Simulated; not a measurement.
# The cost of calculations on LiSr4Mn2Cu3S4O4

The system is a crystal of composition LiSr4Mn2Cu3S4O4. A run at the r²SCAN level (18 atoms, 6×6×6 k mesh) needed 18 min, on 2 threads of an Arm Neoverse V1.

Cell: 18 atoms, space group C222, edges of 9.314, 9.314 and 5.828 Å, angles of 90°, 90° and 143.5°, 16.69 Å³ per atom. Single points with forces, stress, populations and field gradients, run with an electronic-structure code. Settings: a 6×6×6 k mesh; spin-polarised. Each run used 2 threads of an Arm Neoverse V1.

| Method | Basis | Gap (eV) | Pressure (GPa) | Largest force (eV/Å) | Net moment (μB) | Wall time |
| --- | --- | --- | --- | --- | --- | --- |
| PBE | PAW, 420 eV | none | −1.8 | 0.105 | 0.00 | 14 min |
| r²SCAN | PAW, 500 eV | none | −3.0 | 0.140 | 9.74 | 18 min |

No cost ratio is given, since the runs differ in settings.

The r²SCAN run was launched with `dft run input.yaml --threads 2 --pin off --max-ram 5120MiB --backend cpu --events-out ev --progress --plain --runs-dir out`.

Each time is the wall time of a single run on a host shared with other jobs, which makes it rough. The times of the program are those of a development build of December 2026. With spin, its times can include a search for a lower state. Some runs may not have reached the lowest state. The results hold for the settings shown, and need not be converged.
